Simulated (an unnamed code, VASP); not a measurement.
# Ta7C7: results and run times by method

The system is a slab of composition Ta7C7. A relaxation of the atoms at the r²SCAN level (14 atoms, 11×8×1 k mesh) needed 7.6 min in the unnamed code, on 2 threads of an Intel Xeon Platinum 8375C (Ice Lake).

Starting cell: 14 atoms, edges of 3.140, 3.140 and 29.320 Å, angles of 90°. Relaxation of the atoms, computed with VASP 6.6.1. Settings: plane waves to 520 eV with PAW (C, Ta_pv); a 10×10×1 k mesh; no spin polarisation; PBEsol. Result: no gap.

Another structure of this composition, at the start: 14 atoms, edges of 3.155, 4.462 and 24.465 Å, angles of 90°. Relaxation of the atoms, computed with the unnamed code. Further output: fields on a grid. Settings: plane waves to 500 eV with PAW; an 11×8×1 k mesh; no spin polarisation. r²SCAN took 7.6 min on 2 threads of an Intel Xeon Platinum 8375C (Ice Lake). Result: no gap.

The r²SCAN run was launched with `dft run input.yaml --threads 2 --pin off --max-ram 5120MiB --backend cpu --events-out ev --progress --plain --runs-dir out`.

Each time is the wall time of a single run on a host shared with other jobs, which makes it rough. The times of the unnamed code are those of a development build of December 2026. Results belong to these settings; their convergence is not shown here.
